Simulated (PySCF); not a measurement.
# How long does TPSSh take for CeH5O?

CeH5O has 7 atoms, and is taken here with a charge of +1 and with spin multiplicity 1. A run at the TPSSh level (117 basis functions) finished in 10 s in PySCF, on 2 threads of an Arm Neoverse V1, building on an earlier run. Every run below took under a minute.

Neighbour distances: Ce–O 2.42 Å, Ce–H 1.92 Å, O–H 0.97 Å. Single points with forces, computed with PySCF 2.14.0. Settings: Ce def2-SVP with ECP28, H def2-SVP, O def2-SVP (117 functions); density fitting; started from an earlier run. Hardware for each run: 2 threads of an Arm Neoverse V1.
- PBE: 10 s; energy −552.77058 hartree, HOMO–LUMO gap 1.23 eV
- TPSSh: 10 s; energy −552.71946 hartree, HOMO–LUMO gap 2.49 eV

No ratio is drawn from the two times, because of a start from an earlier run.

The TPSSh run was launched with `OMP_NUM_THREADS=2 python run.py`.

Times are wall-clock times, each measured once on a shared host, where other jobs can slow it. The results hold for the settings shown, and need not be converged.
